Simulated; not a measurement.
# C4H5BFN: results and run times by method

C4H5BFN (SMILES Bn1cccc1F) has 12 atoms, and is taken here as neutral and with spin multiplicity 1. A run at the CCSD(T)/def2-SVP level (123 basis functions) took 48 s, on 2 threads of an Intel Xeon at 2.5 GHz (Skylake/Cascade Lake). Every run below took under a minute.

Neighbour distances include: C–F 1.32 Å, C–N 1.39 to 1.41 Å, C–C 1.36 to 1.45 Å, B–N 1.42 Å. Single points, computed with an electronic-structure code. Hardware for each run: 2 threads of an Intel Xeon at 2.5 GHz (Skylake/Cascade Lake).
- MP2 (def2-TZVPP, 287 functions; 7 frozen orbitals): 34 s; energy −334.25355 hartree, correlation energy −1.17412 hartree
- CCSD(T) (def2-SVP, 123 functions; 7 frozen orbitals): 48 s; energy −333.72038 hartree, correlation energy −1.02245 hartree

No cost ratio is given, since the runs differ in settings.

Another geometry was used too. Neighbour distances include: C–F 1.34 Å, C–N 1.38 to 1.39 Å, C–C 1.35 to 1.43 Å, B–N 1.41 Å. Single point, run with an electronic-structure code. Settings: def2-SVP (123 functions); no search from other starts. r²SCAN-D4 took 5.1 s on 2 threads of an Intel Xeon at 2.5 GHz (Skylake/Cascade Lake). Result: energy −334.44074 hartree, HOMO–LUMO gap 3.48 eV.

The CCSD(T)/def2-SVP run was launched with `dft run input.yaml --threads 2 --pin off --max-ram 5220MiB --events-out events.jsonl --progress --plain --runs-dir runs`.

Each time is the wall time of a single run on a host shared with other jobs, which makes it rough. The times of the program are those of a development build of December 2026. Unless noted, its times include a search for a lower state from other starts. Results belong to these settings; their convergence is not shown here.
